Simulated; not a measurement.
# Timings for C6H10F: HF and r²SCAN

C6H10F (SMILES FC[C+]1CCCC1) has 17 atoms, and is taken here with a charge of +1 and with spin multiplicity 1. A run at the r²SCAN-D4/def2-SVP level (148 basis functions) finished in 3.9 s, on 2 threads of an Intel Xeon at 2.7 GHz. Every run below took under ten seconds.

Neighbour distances: C–F 1.36 Å, C–C 1.44 to 1.54 Å, C–H 1.09 to 1.10 Å. Single points, computed with an electronic-structure code. Each one ran with 2 threads of an Intel Xeon at 2.7 GHz.

| Method | Basis | Energy (hartree) | HOMO–LUMO gap (eV) | Wall time | Notes |
| --- | --- | --- | --- | --- | --- |
| r²SCAN-D4 | def2-SVP (148 functions) | −333.75511 | 3.55 | 3.9 s | no search from other starts |
| HF | STO-3G (45 functions) | −328.07877 | – | 0.67 s |  |

No ratio is drawn from the two times, since the runs differ in settings.

The r²SCAN-D4/def2-SVP run was launched with `dft run input.yaml --threads 2 --pin off --max-ram 5220MiB --events-out events.jsonl --progress --plain --runs-dir runs`.

Times are wall-clock times, each measured once on a host shared with other jobs, which makes it rough. The program was a development build of December 2026, and later builds may differ in speed. Unless noted, its times include a search for a lower state from other starts. The results hold for the settings shown, and need not be converged.
